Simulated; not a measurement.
# How long does CCSD(T) take for C4H7AlO?

C4H7AlO has 13 atoms, and is taken here as neutral and with spin multiplicity 1. A run at the CCSD(T)/def2-TZVPP level (295 basis functions) needed 13 min, on 4 threads of an Arm Neoverse V1.

Neighbour distances include: Al–O 1.94 Å, Al–C 1.96 Å, C–O 1.44 to 1.52 Å, C–C 1.33 to 1.49 Å. Single points, computed with an electronic-structure code. Each run used 4 threads of an Arm Neoverse V1.

| Method | Basis | Energy (hartree) | Correlation energy (hartree) | HOMO–LUMO gap (eV) | Dipole (D) | Wall time | Notes |
| --- | --- | --- | --- | --- | --- | --- | --- |
| PBE-D4 | def2-TZVPP (295 functions) | −473.91676 | – | 4.19 | 2.49 | 3.7 s | also forces |
| r²SCAN-D4 | def2-TZVPP (295 functions) | −474.17993 | – | 4.65 | 2.51 | 7.0 s | also forces |
| B3LYP-D4 | def2-TZVPP (295 functions) | −474.38265 | – | 5.74 | 2.49 | 7.0 s | also forces |
| PBE0-D4 | def2-TZVPP (295 functions) | −473.95796 | – | 6.13 | – | 4.2 s |  |
| ωB97X-V | def2-TZVPP (295 functions) | −474.22963 | – | 10.27 | – | 11 s |  |
| B2PLYP | def2-TZVPP (295 functions) | −474.02524 | – | – | – | 8.5 s | 10 frozen orbitals |
| MP2 | def2-QZVPP (565 functions) | −473.42189 | −1.03125 | – | – | 41 s | 10 frozen orbitals |
| CCSD(T) | def2-TZVPP (295 functions) | −473.42525 | −1.05225 | – | – | 13 min | 10 frozen orbitals |

At the same numerical settings on the same kind of machine, r²SCAN-D4/def2-TZVPP took about 1.9 times as long as PBE-D4/def2-TZVPP, and B3LYP-D4/def2-TZVPP about 1.9 times. No ratio to PBE-D4/def2-TZVPP is drawn for the other higher levels, since the runs differ in settings.

The CCSD(T)/def2-TZVPP run was launched with `dft run in.yaml --threads 4 --pin off --events-out ev --progress --plain --max-ram 10444MiB`.

Times are wall-clock times, each measured once on a host shared with other jobs, which makes it rough. The program was a development build of December 2026, and later builds may differ in speed. Unless noted, its times include a search for a lower state from other starts. The results hold for the settings shown, and need not be converged.
